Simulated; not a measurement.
# How long does HSE06 take for Zn16Sn17P32?

The system is a supercell of composition Zn16Sn17P32. A run at the HSE06 level (65 atoms, 1×1×1 shifted k mesh) needed 27 s, on one NVIDIA GB200 GPU and 8 threads of an Arm Neoverse V2. Every run below took under a minute.

Cell: 65 atoms, edges of 11.244, 11.244 and 11.281 Å, angles of 90°, 21.94 Å³ per atom. Single point with forces, populations and analysis of states, run with an electronic-structure code. Settings: plane waves to 420 eV with PAW; a 1×1×1 shifted k mesh; no spin polarisation; symmetry off. HSE06 took 27 s on one NVIDIA GB200 GPU and 8 threads of an Arm Neoverse V2. Result: gap 1.25 eV, largest force 0.465 eV/Å.

Starting cell: 65 atoms, edges of 11.244, 11.244 and 11.281 Å, angles of 90°, 21.94 Å³ per atom. Its atoms' positions may differ from those above. Relaxation of the atoms, run with an electronic-structure code. Further output: populations. Settings: plane waves to 420 eV with PAW; a 1×1×1 shifted k mesh; no spin polarisation; symmetry off. PBEsol took 13 s on one NVIDIA GB200 GPU and 8 threads of an Arm Neoverse V2. Result: gap 0.78 eV.

The HSE06 run was launched with `dft run in.yaml --threads 8 --pin off --max-ram 118750MiB --runs-dir r --events-out ev --progress --plain --backend cuda --devices 0, --max-vram 170GiB`.

Times are wall-clock times, each measured once on a shared host, where other jobs can slow it. Other jobs may have used the GPU too. The times of the program are those of a development build of December 2026. Gaps lie between the cell's highest filled and lowest empty level on the k mesh. Results belong to these settings; their convergence is not shown here.
